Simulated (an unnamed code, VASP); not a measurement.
# How long does HSE06 take for Cs5Pb2Sn3Br15?

The system is an interface cell of composition Cs5Pb2Sn3Br15. A run at the HSE06 level (25 atoms, 4×4×1 k mesh) took 22 s in the unnamed code, on one NVIDIA GB200 GPU and 8 threads of an Arm Neoverse V2.

Cell: 25 atoms, edges of 5.882, 5.882 and 28.880 Å, angles of 90°. Single point with forces, populations and analysis of states, run with the unnamed code. Settings: plane waves to 420 eV with PAW; a 4×4×1 k mesh; no spin polarisation. HSE06 took 22 s on one NVIDIA GB200 GPU and 8 threads of an Arm Neoverse V2. Result: gap 1.31 eV, largest force 0.011 eV/Å.

The cell is the same as above. Single point with forces and stress, run with VASP 6.6.1. Settings: plane waves to 400 eV with PAW (Br, Cs_sv, Pb_d, Sn_d); a 5×5×1 k mesh; no spin polarisation; PBEsol. Result: gap 1.76 eV.

The HSE06 run was launched with `dft run in.yaml --threads 8 --pin off --max-ram 118750MiB --runs-dir r --events-out ev --progress --plain --backend cuda --devices 0, --max-vram 170GiB`.

Times are wall-clock times, each measured once on a shared host, where other jobs can slow it. Other jobs may have used the GPU too. The unnamed code was a development build of December 2026, and later builds may differ in speed. Gaps lie between the cell's highest filled and lowest empty level on the k mesh. Results belong to these settings; their convergence is not shown here.
